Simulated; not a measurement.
Timings for Ag3InP2O8: PBE and r²SCAN

The system is a crystal of composition Ag3InP2O8. A run at the r²SCAN level (14 atoms, 5×5×3 k mesh) finished in 39 s, on 1 thread of an Intel Xeon Platinum 8375C (Ice Lake). Every run below took under a minute.

Cell: 14 atoms, space group C2/m, edges of 5.235, 5.235 and 7.457 Å, angles of 93.5°, 93.5° and 64.8°, 13.17 Å³ per atom. Single points with forces, stress, populations and field gradients, computed with an electronic-structure code. Settings: a 5×5×3 k mesh; no spin polarisation. Each run used 1 thread of an Intel Xeon Platinum 8375C (Ice Lake).

Method  Basis        Gap (eV)  Pressure (GPa)  Largest force (eV/Å)  Wall time
PBE     PAW, 420 eV  1.24      0.1             0.141                 20 s
r²SCAN  PAW, 500 eV  1.69      −5.6            0.482                 39 s

No ratio is drawn from the two times, since the runs differ in settings.

The r²SCAN run was launched with:
    dft run input.yaml --threads 1 --pin off --max-ram 3072MiB --backend cpu --events-out ev --progress --plain --runs-dir out

Times are wall-clock times, each measured once on a shared host, where other jobs can slow it. The times of the program are those of a development build of December 2026. Gaps are read on the k mesh, which can miss the band edges. The results hold for the settings shown, and need not be converged.
